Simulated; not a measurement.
BPHO at 11 levels of theory: results, times and hardware

BPHO has 4 atoms, and is taken here with a charge of +1 and with spin multiplicity 3, which need not be its ground state. A run at the CCSD(T)/def2-QZVPP level (214 basis functions) took 2.4 min, on 4 threads of an Arm Neoverse N1. Every run below took under five minutes.

Neighbour distances: B–P 1.74 Å, B–O 1.31 Å, O–H 0.96 Å. Single points, run with an electronic-structure code. Settings: unrestricted.

Method    Basis                       Energy (hartree)  Correlation energy (hartree)  Wall time  Hardware                                            Notes
LDA       cc-pVDZ (51 functions)      −439.60294        –                             0.63 s     1 thread, Arm Neoverse V1
PBE       cc-pVDZ (51 functions)      −441.42150        –                             1.2 s      1 thread, Arm Neoverse V1
r²SCAN    cc-pVDZ (51 functions)      −441.61830        –                             3.4 s      1 thread, Arm Neoverse V1                           also forces
HF        cc-pVDZ (51 functions)      −440.60169        –                             0.48 s     1 thread, Arm Neoverse V1
B3LYP     cc-pVDZ (51 functions)      −441.71757        –                             1.6 s      1 thread, Arm Neoverse V1
PBE0      cc-pVDZ (51 functions)      −441.45392        –                             2.0 s      1 thread, Arm Neoverse V1                           also forces
r²SCAN0   cc-pVDZ (51 functions)      −441.60165        –                             3.9 s      1 thread, Arm Neoverse V1
B2PLYP    cc-pVDZ (51 functions)      −441.48008        –                             3.0 s      1 thread, Arm Neoverse V1                           7 frozen orbitals
RPA@PBE   cc-pVDZ (51 functions)      −441.10557        −0.53367                      1.9 s      1 thread, Arm Neoverse V1                           7 frozen orbitals
CCSD(T)   cc-pVDZ (51 functions)      −440.95721        −0.35553                      8.0 s      1 thread, Arm Neoverse V1                           7 frozen orbitals; also forces
CCSD(T)   def2-TZVPP (118 functions)  −441.08717        −0.44089                      7.0 s      1 × NVIDIA H100 + 2 threads, AMD EPYC 7R13 (Zen 3)  7 frozen orbitals
CCSD(T)   def2-QZVPP (214 functions)  −441.12972        −0.46958                      2.4 min    4 threads, Arm Neoverse N1                          7 frozen orbitals
CCSDT(Q)  cc-pVDZ (51 functions)      −440.95933        −0.35764                      2.3 min    1 thread, Arm Neoverse V1                           7 frozen orbitals

No ratio to PBE/cc-pVDZ is drawn for the higher levels, because of different hardware or settings or searches for a lower state. CCSDT(Q)/cc-pVDZ lies 2.12 millihartree below CCSD(T)/cc-pVDZ.

The CCSD(T)/def2-QZVPP run was launched with:
    dft run in.yaml --threads 4 --pin off --events-out ev --progress --plain --max-ram 9574MiB

Times are wall-clock times, each measured once on a shared host, where other jobs can slow it. Other jobs may have used the GPU too. The program was a development build of December 2026, and later builds may differ in speed. Unless noted, its times include a search for a lower state from other starts. The results hold for the settings shown, and need not be converged.
